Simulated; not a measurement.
# Timings for CH4BeGeSi: HF and r²SCAN

CH4BeGeSi has 8 atoms, and is taken here as neutral and with spin multiplicity 1. A run at the r²SCAN-D4/def2-SVP level (93 basis functions) took 1.5 s, on 2 threads of an Arm Neoverse V2. Every run below took under ten seconds.

Neighbour distances include: Ge–Si 2.42 Å, Ge–C 1.97 Å, Be–Ge 2.69 Å, Be–Si 2.20 Å. Single points, run with an electronic-structure code. Each run used 2 threads of an Arm Neoverse V2.

| Method | Basis | Energy (hartree) | Wall time | Notes |
| --- | --- | --- | --- | --- |
| r²SCAN-D4 | def2-SVP (93 functions) | −2421.16545 | 1.5 s | no search from other starts |
| HF | STO-3G (41 functions) | −2391.40686 | 0.20 s |  |

No ratio is drawn from the two times, since the runs differ in settings.

The r²SCAN-D4/def2-SVP run was launched with `dft run input.yaml --threads 2 --pin off --max-ram 4350MiB --events-out events.jsonl --progress --plain --runs-dir runs`.

Each time is the wall time of a single run on a shared host, where other jobs can slow it. The times of the program are those of a development build of December 2026. Unless noted, its times include a search for a lower state from other starts. Results belong to these settings; their convergence is not shown here.
